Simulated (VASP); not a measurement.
# The cost of calculations on NaH21O11

The system is a disordered cell of composition NaH21O11. A run at the r²SCAN-D3(BJ) level (33 atoms, 1×1×1 k mesh) needed 5.5 min in VASP, with 1 MPI rank on an AMD EPYC (Zen 3). Every run below took under ten minutes.

Cell: 33 atoms, edges of 7.007 Å, angles of 90°, 10.42 Å³ per atom. Single point with forces and stress, run with VASP 6.6.1. Settings: plane waves to 580 eV with PAW (H, Na_pv, O); a 1×1×1 k mesh; no spin polarisation. r²SCAN-D3(BJ) took 5.5 min with 1 MPI rank on an AMD EPYC (Zen 3). Result: gap 4.93 eV, pressure 0.0 GPa, largest force 2.072 eV/Å.

The forces show that the atoms are well away from equilibrium. The time of r²SCAN-D3(BJ) includes a first step with PBE, which took 63 s.

Another structure of this composition: 33 atoms, edges of 7.233 Å, angles of 90°, 11.47 Å³ per atom. Single point with forces and stress, run with VASP 6.6.1. Settings: plane waves to 520 eV with PAW (H, Na_pv, O); a 1×1×1 k mesh; no spin polarisation. PBE-D3(BJ) took 35 s with 1 MPI rank on an Intel Xeon Platinum 8488C (Sapphire Rapids). Result: gap 3.77 eV, pressure −0.9 GPa, largest force 3.432 eV/Å.

The forces show that the atoms are well away from equilibrium.

Each step of the r²SCAN-D3(BJ) run was launched with `mpirun -np 1 vasp_gam > vasp.out`.

Times are wall-clock times, each measured once on a host shared with other jobs, which makes it rough. Gaps lie between the cell's highest filled and lowest empty level on the k mesh. The 1×1×1 mesh is coarse, and a denser one would cost more. The results hold for the settings shown, and need not be converged.
